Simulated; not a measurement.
# AlBSiH5 at 5 levels of theory: results, times and hardware

AlBSiH5 has 8 atoms, and is taken here as neutral and with spin multiplicity 2. A run at the B3LYP-D4/def2-TZVPP level (185 basis functions) finished in 4.7 s, on 2 threads of an Arm Neoverse V2.

Neighbour distances include: Al–Si 2.29 Å, B–Si 1.87 Å, Al–B 2.20 Å, Si–H 1.50 Å. No bond of normal length joins AlBSiH3 and H2, which come within 2.87 Å. Single points, run with an electronic-structure code. Settings: def2-TZVPP (185 functions); unrestricted. Each run used 2 threads of an Arm Neoverse V2.

| Method | Energy (hartree) | Wall time |
| --- | --- | --- |
| PBE-D4 | −559.32932 | 3.9 s |
| r²SCAN-D4 | −559.58756 | 8.0 s |
| B3LYP-D4 | −559.71781 | 4.7 s |
| PBE0-D4 | −559.38403 | 5.5 s |
| ωB97M-V | −559.57922 | 17 s |

No ratio to PBE-D4 is drawn for the higher levels, because of searches for a lower state.

The B3LYP-D4 run was launched with `dft run in.yaml --threads 2 --pin off --events-out ev --progress --plain --max-ram 4352MiB`.

Times are wall-clock times, each measured once on a host shared with other jobs, which makes it rough. The program was a development build of December 2026, and later builds may differ in speed. Unless noted, its times include a search for a lower state from other starts. The results hold for the settings shown, and need not be converged.
